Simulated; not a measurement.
# The cost of calculations on GaSi2H2OCl

GaSi2H2OCl has 7 atoms, and is taken here as neutral and with spin multiplicity 1. A run at the CCSD(T)/def2-SVP level (110 basis functions) needed 6.9 s, on 2 threads of an Intel Xeon 6975P-C (Granite Rapids).

Neighbour distances include: Ga–O 1.89 Å, Si–Cl 2.14 Å, Si–Si 2.49 Å, Si–O 1.63 Å. Single points, run with an electronic-structure code. Each run used 2 threads of an Intel Xeon 6975P-C (Granite Rapids).

| Method | Basis | Energy (hartree) | Correlation energy (hartree) | HOMO–LUMO gap (eV) | Dipole (D) | Wall time | Notes |
| --- | --- | --- | --- | --- | --- | --- | --- |
| PBE0 | def2-TZVPD (244 functions) | −3039.89346 | – | 3.50 | 0.52 | 11 s | also forces |
| MP2 | def2-TZVPP (233 functions) | −3037.64197 | −0.84171 | – | – | 6.6 s | 25 frozen orbitals |
| CCSD(T) | def2-SVP (110 functions) | −3036.83179 | −0.74067 | – | – | 6.9 s | 25 frozen orbitals |

No ratio to PBE0/def2-TZVPD is drawn for MP2/def2-TZVPP or CCSD(T)/def2-SVP, since the runs differ in settings.

The CCSD(T)/def2-SVP run was launched with `dft run input.yaml --threads 2 --pin off --max-ram 4350MiB --events-out events.jsonl --progress --plain --runs-dir runs`.

Times are wall-clock times, each measured once on a shared host, where other jobs can slow it. The program was a development build of December 2026, and later builds may differ in speed. Unless noted, its times include a search for a lower state from other starts. The results hold for the settings shown, and need not be converged.
